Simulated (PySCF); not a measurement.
C7H6N: results and run times by method

C7H6N (SMILES C[c-]1cccc1C#N) has 14 atoms, and is taken here with a charge of −1 and with spin multiplicity 1. An NMR calculation at the PBE0/pcSseg-1 level (166 basis functions) took 41 s in PySCF, on 1 thread of an Arm Neoverse N1. Every run below took under a minute.

Neighbour distances: C–N 1.16 Å, C–C 1.38 to 1.50 Å, C–H 1.08 to 1.09 Å. NMR calculations, computed with PySCF 2.14.0 (with in-house routines). Settings: density fitting.

Method  Basis                     Mean C shielding (ppm)  Mean H shielding (ppm)  HOMO–LUMO gap (eV)  Wall time  Hardware                         Notes
OPBE    STO-3G (46 functions)     154.6                   30.32                   4.89                5.3 s      1 thread, AMD EPYC 9R14 (Zen 4)
PBE0    pcSseg-1 (166 functions)  88.7                    27.76                   6.00                41 s       1 thread, Arm Neoverse N1        also field gradients and fields on a grid

No ratio is drawn from the two times, since the runs differ in hardware and settings.

Each time is the wall time of a single run on a shared host, where other jobs can slow it. Results belong to these settings; their convergence is not shown here.
